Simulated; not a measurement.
# C5H8O3 at 4 levels of theory: results, times and hardware

C5H8O3 (SMILES CCOC1OCC1=O) has 16 atoms, and is taken here as neutral and with spin multiplicity 1. A run at the CCSD(T)/def2-SVP level (152 basis functions) took 2.2 min, on 2 threads of an Arm Neoverse V1. Every run below took under five minutes.

Neighbour distances: C–O 1.20 to 1.44 Å, C–C 1.51 to 1.55 Å, C–H 1.10 to 1.11 Å. Single points, computed with an electronic-structure code. Hardware for each run: 2 threads of an Arm Neoverse V1.

| Method | Basis | Energy (hartree) | Correlation energy (hartree) | HOMO–LUMO gap (eV) | Dipole (D) | Wall time | Notes |
| --- | --- | --- | --- | --- | --- | --- | --- |
| PBE0 | def2-SVPD (233 functions) | −420.20834 | – | 5.90 | 0.79 | 15 s | also forces |
| MP2 | def2-TZVPP (360 functions) | −420.21321 | −1.51755 | – | – | 24 s | 8 frozen orbitals |
| CCSD(T) | def2-SVP (152 functions) | −419.52314 | −1.31807 | – | – | 2.2 min | 8 frozen orbitals |

No ratio to PBE0/def2-SVPD is drawn for MP2/def2-TZVPP or CCSD(T)/def2-SVP, since the runs differ in settings.

Another geometry was used too. Neighbour distances: C–O 1.19 to 1.43 Å, C–C 1.51 to 1.54 Å, C–H 1.09 to 1.10 Å. Single point, computed with an electronic-structure code. Settings: def2-SVP (152 functions); no search from other starts. r²SCAN-D4 took 5.1 s on 2 threads of an Arm Neoverse V1. Result: energy −420.41173 hartree, HOMO–LUMO gap 3.74 eV.

The CCSD(T)/def2-SVP run was launched with `dft run input.yaml --threads 2 --pin off --max-ram 5220MiB --events-out events.jsonl --progress --plain --runs-dir runs`.

Each time is the wall time of a single run on a shared host, where other jobs can slow it. The times of the program are those of a development build of December 2026. Unless noted, its times include a search for a lower state from other starts. Results belong to these settings; their convergence is not shown here.
